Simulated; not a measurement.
# C3H8B2OSi at 2 levels of theory: results, times and hardware

C3H8B2OSi (SMILES BC(BO[SiH3])C#C) has 15 atoms, and is taken here as neutral and with spin multiplicity 1. A run at the r²SCAN-D4/def2-SVP level (142 basis functions) took 2.5 s, on 4 threads of an Arm Neoverse V1. Every run below took under ten seconds.

Neighbour distances include: Si–O 1.62 Å, B–O 1.31 Å, C–C 1.20 to 1.44 Å, B–C 1.56 to 1.62 Å. Single points, computed with an electronic-structure code. Each one ran with 4 threads of an Arm Neoverse V1.
- r²SCAN-D4 (def2-SVP, 142 functions; no search from other starts): 2.5 s; energy −533.07190 hartree
- HF (STO-3G, 47 functions): 0.20 s; energy −525.04865 hartree

No ratio is drawn from the two times, since the runs differ in settings.

The r²SCAN-D4/def2-SVP run was launched with `dft run input.yaml --threads 4 --pin off --max-ram 7830MiB --events-out events.jsonl --progress --plain --runs-dir runs`.

Each time is the wall time of a single run on a host shared with other jobs, which makes it rough. The program was a development build of December 2026, and later builds may differ in speed. Unless noted, its times include a search for a lower state from other starts. Results belong to these settings; their convergence is not shown here.
